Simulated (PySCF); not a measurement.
# What KT3 and PBE0 cost for C6H9N2O

C6H9N2O (SMILES Cc1n(C=O)cc[n+]1C) has 18 atoms, and is taken here with a charge of +1 and with spin multiplicity 1. An NMR calculation at the PBE0/6-31G* level (144 basis functions) needed 23 s in PySCF, on 1 thread of an Arm Neoverse V1. Every run below took under a minute.

Neighbour distances: C–O 1.18 Å, C–N 1.33 to 1.44 Å, C–C 1.35 to 1.47 Å, C–H 1.07 to 1.10 Å. NMR calculations, computed with PySCF 2.14.0 (with in-house routines). Settings: density fitting. Hardware for each run: 1 thread of an Arm Neoverse V1.

| Method | Basis | Mean C shielding (ppm) | Mean H shielding (ppm) | HOMO–LUMO gap (eV) | Wall time |
| --- | --- | --- | --- | --- | --- |
| KT3 | pcSseg-1 (198 functions) | 88.1 | 26.62 | 3.98 | 48 s |
| revPBE | pcseg-1 (171 functions) | 92.9 | 26.73 | 3.97 | 38 s |
| PBE0 | 6-31G* (144 functions) | 100.6 | 27.33 | 6.01 | 23 s |

No ratio to KT3/pcSseg-1 is drawn for PBE0/6-31G*, since the runs differ in settings.

Times are wall-clock times, each measured once on a host shared with other jobs, which makes it rough. Results belong to these settings; their convergence is not shown here.
